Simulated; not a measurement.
# Timings for BCl4: PBE, CCSD(T) and more

BCl4 (SMILES ClB(Cl)Cl.[Cl-]) has 5 atoms, and is taken here with a charge of −1 and with spin multiplicity 1. A run at the CCSD(T)/def2-TZVPPD level (241 basis functions) needed 2.1 min, on 4 threads of an Arm Neoverse V1. Every run below took under five minutes.

Neighbour distances: B–Cl 1.86 Å. No bond of normal length joins Cl and BCl3, which come within 3.72 Å. Single points, computed with an electronic-structure code. Settings: def2-TZVPPD (241 functions). Each run used 4 threads of an Arm Neoverse V1.

| Method | Energy (hartree) | Correlation energy (hartree) | HOMO–LUMO gap (eV) | Wall time | Notes |
| --- | --- | --- | --- | --- | --- |
| PBE-D4 | −1865.10171 | – | – | 3.4 s |  |
| r²SCAN-D4 | −1865.74410 | – | – | 7.5 s |  |
| B3LYP-D4 | −1865.95150 | – | – | 3.6 s |  |
| PBE0-D4 | −1865.24007 | – | 2.47 | 3.8 s |  |
| ωB97M-V | −1865.77827 | – | – | 9.0 s |  |
| CCSD(T) | −1863.85503 | −0.97879 | – | 2.1 min | 21 frozen orbitals |

At the same numerical settings on the same kind of machine, r²SCAN-D4 took about 2.2 times as long as PBE-D4, ωB97M-V about 2.7 times and CCSD(T) about 37 times.

The CCSD(T) run was launched with `dft run in.yaml --threads 4 --pin off --events-out ev --progress --plain --max-ram 9574MiB`.

Times are wall-clock times, each measured once on a shared host, where other jobs can slow it. The program was a development build of December 2026, and later builds may differ in speed. Unless noted, its times include a search for a lower state from other starts. The results hold for the settings shown, and need not be converged.
